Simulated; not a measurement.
The cost of calculations on C48H38S2

C48H38S2 (SMILES SC=Cc1ccc(C=Cc2ccc(C=Cc3ccc(C=Cc4ccc(C=Cc5ccc(C=Cc6ccc(S)cc6)cc5)cc4)cc3)cc2)cc1) has 88 atoms, and is taken here as neutral and with spin multiplicity 1. A run at the PBE0-D4/def2-SVP level (898 basis functions) needed 19 s, on one NVIDIA H100 GPU and 4 threads of an AMD EPYC 7R13 (Zen 3), building on an earlier run.

Neighbour distances: C–S 1.76 to 1.77 Å, C–C 1.36 to 1.46 Å, S–H 1.36 Å, C–H 1.10 Å. Single points, run with an electronic-structure code. Settings: def2-SVP (898 functions); no search from other starts; density fitting; started from an earlier run. Hardware for each run: one NVIDIA H100 GPU and 4 threads of an AMD EPYC 7R13 (Zen 3).

Method     Energy (hartree)  HOMO–LUMO gap (eV)  Dipole (D)  Wall time  Notes
PBE-D4     −2644.18492       1.48                –           9.5 s
r²SCAN-D4  −2645.66393       1.61                0.81        18 s       also forces
PBE0-D4    −2644.40583       2.76                0.66        19 s       also forces

No ratio to PBE-D4 is drawn for r²SCAN-D4 or PBE0-D4, since the runs differ in settings.

The PBE0-D4 run was launched with:
    dft run in.yaml --threads 4 --pin off --events-out ev --progress --plain --max-ram 66560MiB --backend cuda --devices 0, --max-vram 37GiB

Each time is the wall time of a single run on a host shared with other jobs, which makes it rough. Other jobs may have used the GPU too. The times of the program are those of a development build of December 2026. Results belong to these settings; their convergence is not shown here.
